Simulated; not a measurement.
# The cost of calculations on As2Se3

The system is a crystal of composition As2Se3. A run at the r²SCAN level (5 atoms, 12×12×4 k mesh) took 15 s, on 1 thread of an AMD EPYC 9R45 (Zen 5), building on an earlier run. Every run below took under a minute.

Cell: 5 atoms, space group P-3m1, edges of 3.809, 3.809 and 10.232 Å, angles of 90°, 90° and 120°, 25.71 Å³ per atom. Single points with analysis of states, run with an electronic-structure code. Settings: a 12×12×4 k mesh; no spin polarisation; started from an earlier run.
- PBE (plane waves to 420 eV with PAW): 21 s on 1 thread of an Arm Neoverse V2; gap 0.56 eV
- r²SCAN (plane waves to 500 eV with PAW): 15 s on 1 thread of an AMD EPYC 9R45 (Zen 5); gap 0.79 eV

No cost ratio is given, since the runs differ in hardware and settings.

The r²SCAN run was launched with `dft run input.yaml --threads 1 --pin off --max-ram 2560MiB --backend cpu --events-out ev --progress --plain --runs-dir out`.

Each time is the wall time of a single run on a shared host, where other jobs can slow it. The program was a development build of December 2026, and later builds may differ in speed. Gaps are read on the k mesh, which can miss the band edges. Results belong to these settings; their convergence is not shown here.
